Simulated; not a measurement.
# The cost of calculations on C3H4OSi

C3H4OSi (SMILES C=C1[SiH2]C1=O) has 9 atoms, and is taken here as neutral and with spin multiplicity 1. A run at the CCSD(T)/def2-TZVPP level (222 basis functions) took 1.8 min, on 2 threads of an Arm Neoverse V2. Every run below took under five minutes.

Neighbour distances include: Si–C 1.86 to 1.90 Å, C–O 1.20 Å, C–C 1.33 to 1.47 Å, Si–H 1.48 Å. Single points, run with an electronic-structure code. Each one ran with 2 threads of an Arm Neoverse V2.

| Method | Basis | Energy (hartree) | Correlation energy (hartree) | HOMO–LUMO gap (eV) | Dipole (D) | Wall time | Notes |
| --- | --- | --- | --- | --- | --- | --- | --- |
| LDA | def2-TZVPP (222 functions) | −478.64703 | – | 1.36 | – | 1.8 s |  |
| revPBE-D4 | def2-TZVPP (222 functions) | −481.33389 | – | 1.46 | – | 2.9 s |  |
| B97M-V | def2-TZVPP (222 functions) | −481.32787 | – | 1.95 | – | 11 s |  |
| r²SCAN-D4 | def2-TZVPP (222 functions) | −481.28730 | – | 1.75 | 2.95 | 5.5 s | also forces |
| HSE06-D4 | def2-TZVPP (222 functions) | −481.06105 | – | 2.86 | – | 3.4 s |  |
| PBE0-D4 | def2-TZVPP (222 functions) | −481.07762 | – | 3.64 | – | 3.0 s |  |
| r²SCAN0-D4 | def2-TZVPP (222 functions) | −481.25070 | – | 3.83 | – | 6.0 s |  |
| B2PLYP | def2-TZVPP (222 functions) | −481.14444 | – | – | – | 7.0 s | 9 frozen orbitals |
| MP2 | def2-QZVPP (418 functions) | −480.58213 | −0.86807 | – | – | 25 s | 9 frozen orbitals |
| RPA@PBE | def2-TZVPP (222 functions) | −480.95665 | −1.32486 | – | – | 7.5 s | 9 frozen orbitals |
| CCSD(T) | def2-TZVPP (222 functions) | −480.57957 | −0.88256 | – | – | 1.8 min | 9 frozen orbitals |

With matching settings and hardware, B2PLYP/def2-TZVPP took about 4.0 times as long as LDA/def2-TZVPP, RPA@PBE/def2-TZVPP about 4.3 times and CCSD(T)/def2-TZVPP about 62 times. No ratio to LDA/def2-TZVPP is drawn for r²SCAN-D4/def2-TZVPP or MP2/def2-QZVPP, since the runs differ in settings.

The CCSD(T)/def2-TZVPP run was launched with `dft run in.yaml --threads 2 --pin off --events-out ev --progress --plain --max-ram 4352MiB`.

Each time is the wall time of a single run on a shared host, where other jobs can slow it. The times of the program are those of a development build of December 2026. Unless noted, its times include a search for a lower state from other starts. Results belong to these settings; their convergence is not shown here.
